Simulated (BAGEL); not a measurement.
# What HF and B3LYP cost for C2HO3

C2HO3 has 6 atoms, and is taken here with a charge of +1 and with spin multiplicity 1. A run at the B3LYP/6-311+G** level (116 basis functions) finished in 10 s in BAGEL, on 1 thread of an AMD EPYC 7B13 (Zen 3). Every run below took under a minute.

Neighbour distances: C–O 1.18 to 1.39 Å, C–H 1.10 Å. Single points, computed with BAGEL 1.2.2. Settings: 6-311+G** (116 functions); density fitting with qzvpp-jkfit. Each run used 1 thread of an AMD EPYC 7B13 (Zen 3).

| Method | Energy (hartree) | HOMO–LUMO gap (eV) | Wall time |
| --- | --- | --- | --- |
| HF | −300.56453 | 11.67 | 2.0 s |
| B3LYP | −302.15115 | 3.94 | 10 s |
| PBE0 | −301.82040 | 4.37 | 9.6 s |

No ratio to HF is drawn for B3LYP or PBE0, because of a very short run.

The B3LYP run was launched with `BAGEL_NUM_THREADS=1 BAGEL input.json > input.out`.

Each time is the wall time of a single run on a shared host, where other jobs can slow it. The results hold for the settings shown, and need not be converged.
